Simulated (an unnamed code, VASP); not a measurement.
# How long does B3LYP take for IrAl?

The system is a crystal of composition IrAl. A relaxation of cell and atoms at the B3LYP level (2 atoms, 5×5×5 k mesh) needed 2.2 min in the unnamed code, on 2 threads of an Intel Xeon at 2.5 GHz (Skylake/Cascade Lake).

Starting cell: 2 atoms, space group Pm-3m, edges of 2.995 Å, angles of 90°, 13.43 Å³ per atom. Relaxations of cell and atoms, computed with the unnamed code. Settings: no spin polarisation.

| Method | Basis | k mesh | Relaxed volume (Å³/atom) | Gap (eV) | Wall time | Hardware | Notes |
| --- | --- | --- | --- | --- | --- | --- | --- |
| PBE | PAW, 420 eV | 6×6×6 | 13.77 | none | 5.2 s | 1 thread, Arm Neoverse N1 |  |
| r²SCAN | PAW, 500 eV | 9×9×9 | 13.39 | none | 4.3 s | 2 threads, AMD EPYC 7R13 (Zen 3) |  |
| HF | PAW, 420 eV | 5×5×5 | 13.33 | 6.42 | 19 s | 1 × NVIDIA H100 + 2 threads, AMD EPYC 7R13 (Zen 3) |  |
| B3LYP | PAW, 420 eV | 5×5×5 | 13.67 | 1.84 | 2.2 min | 2 threads, Intel Xeon at 2.5 GHz (Skylake/Cascade Lake) | also fields on a grid |
| PBE0 | PAW, 420 eV | 5×5×5 | 13.25 | 2.22 | 25 s | 1 × NVIDIA H100 + 2 threads, AMD EPYC 7R13 (Zen 3) |  |
| PBEsol0 | PAW, 420 eV | 5×5×5 | 13.02 | 2.26 | 29 s | 1 × NVIDIA H100 + 2 threads, AMD EPYC 7R13 (Zen 3) |  |

No ratio to PBE is drawn for the higher levels, since the runs differ in hardware and settings.

The cell is the same as at the start above. Single points, run with VASP 6.6.1. Settings: no spin polarisation.

| Method | Basis | k mesh | Gap (eV) | Pressure (GPa) |
| --- | --- | --- | --- | --- |
| PBE | PAW (Al, Ir), 520 eV | 6×6×6 | none | 6.1 |
| r²SCAN | PAW (Al, Ir), 550 eV | 5×5×5 | 1.25 | −0.9 |
| r²SCAN50 | PAW (Al, Ir), 440 eV | 5×5×5 | 3.52 | −11.3 |

The B3LYP run was launched with `dft run input.yaml --threads 2 --pin off --max-ram 5632MiB --backend cpu --events-out ev --progress --plain --runs-dir out`.

Times are wall-clock times, each measured once on a host shared with other jobs, which makes it rough. Other jobs may have used the GPU too. The times of the unnamed code are those of a development build of December 2026. Gaps are read on the k mesh, which can miss the band edges. Results belong to these settings; their convergence is not shown here.
